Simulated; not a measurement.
# How long does HSE06 take for KNaCl2?

The system is a periodic cell of composition KNaCl2. A run at the HSE06 level (64 atoms, 1×1×1 k mesh) took 16 s, on one NVIDIA GB200 GPU and 8 threads of an Arm Neoverse V2. Every run below took under a minute.

Cell: 64 atoms, space group P1, edges of 11.899 Å, angles of 90°, 26.32 Å³ per atom. Single point with forces, populations and analysis of states, computed with an electronic-structure code. Settings: plane waves to 420 eV with PAW; a 1×1×1 k mesh; no spin polarisation. HSE06 took 16 s on one NVIDIA GB200 GPU and 8 threads of an Arm Neoverse V2. Result: gap 6.42 eV, largest force 0.041 eV/Å.

Starting cell: 64 atoms, space group P1, edges of 11.844 Å, angles of 90°, 25.96 Å³ per atom. Relaxation of the atoms and part of the cell, run with an electronic-structure code. Further output: populations. Settings: plane waves to 420 eV with PAW; a 1×1×1 shifted k mesh; no spin polarisation; symmetry off. PBEsol took 4.7 s on one NVIDIA GB200 GPU and 8 threads of an Arm Neoverse V2. Result: relaxed volume 26.32 Å³/atom, gap 5.40 eV.

The HSE06 run was launched with `dft run in.yaml --threads 8 --pin off --max-ram 118750MiB --runs-dir r --events-out ev --progress --plain --backend cuda --devices 0, --max-vram 170GiB`.

Each time is the wall time of a single run on a shared host, where other jobs can slow it. Other jobs may have used the GPU too. The times of the program are those of a development build of December 2026. Gaps are read on the k mesh, which can miss the band edges. The results hold for the settings shown, and need not be converged.
